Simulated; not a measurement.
# Timings for C2P2: r²SCAN, CCSD(T) and more

C2P2 (SMILES P#CC#P) has 4 atoms, and is taken here as neutral and with spin multiplicity 1. A run at the CCSD(T)/def2-TZVPP level (146 basis functions) needed 8.7 s, on 1 thread of an Arm Neoverse V1. Every run below took under ten seconds.

Neighbour distances: C–P 1.56 Å, C–C 1.35 Å. Single points, run with an electronic-structure code. Each one ran with 1 thread of an Arm Neoverse V1.
- PBE0 (def2-TZVPD, 160 functions; also forces): 5.4 s; energy −758.52234 hartree, HOMO–LUMO gap 4.24 eV
- CCSD(T) (def2-TZVPP, 146 functions; 12 frozen orbitals): 8.7 s; energy −757.79768 hartree, correlation energy −0.63742 hartree

No cost ratio is given, since the runs differ in settings.

Another geometry was used too. Neighbour distances: C–P 1.58 Å, C–C 1.31 Å. Single point, run with an electronic-structure code. Settings: def2-SVP (64 functions); no search from other starts. r²SCAN-D4 took 1.5 s on 1 thread of an Arm Neoverse V1. Result: energy −758.46963 hartree.

The CCSD(T)/def2-TZVPP run was launched with `dft run input.yaml --threads 1 --pin off --max-ram 2610MiB --events-out events.jsonl --progress --plain --runs-dir runs`.

Times are wall-clock times, each measured once on a host shared with other jobs, which makes it rough. The times of the program are those of a development build of December 2026. Unless noted, its times include a search for a lower state from other starts. Results belong to these settings; their convergence is not shown here.
